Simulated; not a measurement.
# B32As33 at 2 levels of theory: results, times and hardware

The system is a supercell of composition B32As33 with a charge of −2 per cell. A run at the HSE06 level (65 atoms, 1×1×1 shifted k mesh) took 55 s, on one NVIDIA GB300 GPU and 8 threads of an Arm Neoverse V2. Every run below took under a minute.

Cell: 65 atoms, edges of 9.536 Å, angles of 90°, 13.34 Å³ per atom. Single point with forces, populations and analysis of states, run with an electronic-structure code. Settings: plane waves to 420 eV with PAW; a 1×1×1 shifted k mesh; spin-polarised; symmetry off. HSE06 took 55 s on one NVIDIA GB300 GPU and 8 threads of an Arm Neoverse V2. Result: largest force 0.385 eV/Å.

At one k point in this cell, the results of HSE06 may be off.

Starting cell: 65 atoms, edges of 9.536 Å, angles of 90°, 13.34 Å³ per atom. Its atoms' positions may differ from those above. Relaxation of the atoms, computed with an electronic-structure code. Further output: populations. Settings: plane waves to 420 eV with PAW; a 1×1×1 shifted k mesh; spin-polarised; symmetry off. PBEsol took 17 s on one NVIDIA GB300 GPU and 8 threads of an Arm Neoverse V2. Result: gap 0.07 eV, net moment 0.95 μB.

The HSE06 run was launched with `dft run in.yaml --threads 8 --pin off --max-ram 118750MiB --runs-dir r --events-out ev --progress --plain --backend cuda --devices 0,`.

Each time is the wall time of a single run on a shared host, where other jobs can slow it. Other jobs may have used the GPU too. The times of the program are those of a development build of December 2026. With spin, its times can include a search for a lower state. Gaps lie between the cell's highest filled and lowest empty level on the k mesh. Results belong to these settings; their convergence is not shown here.
